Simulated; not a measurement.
C2H6BO: results and run times by method

C2H6BO has 10 atoms, and is taken here with a charge of +1 and with spin multiplicity 1. A geometry optimisation at the PBE0-D4/def2-TZVP level (160 basis functions) needed 2.5 min, on 2 threads of an Arm Neoverse V2. Every run below took under five minutes.

Neighbour distances at the start include: C–O 1.45 Å, B–C 1.48 to 1.51 Å, O–H 0.99 Å, C–H 1.10 to 1.11 Å. Geometry optimisation, run with an electronic-structure code. Settings: def2-TZVP (160 functions). PBE0-D4 took 2.5 min on 2 threads of an Arm Neoverse V2. Result: energy −179.37939 hartree.

Neighbour distances at the start include: C–O 1.47 Å, B–C 1.35 to 1.49 Å, O–H 0.97 Å, C–H 1.06 to 1.09 Å. Geometry optimisation, run with an electronic-structure code. Settings: def2-SVP (86 functions). PBE-D4 took 12 s on 2 threads of an Arm Neoverse V2. Result: energy −179.13271 hartree.

The PBE0-D4/def2-TZVP run was launched with:
    dft run in.yaml --threads 2 --pin off --events-out ev --progress --plain --max-ram 4352MiB

Each time is the wall time of a single run on a host shared with other jobs, which makes it rough. The program was a development build of December 2026, and later builds may differ in speed. Unless noted, its times include a search for a lower state from other starts. Results belong to these settings; their convergence is not shown here.
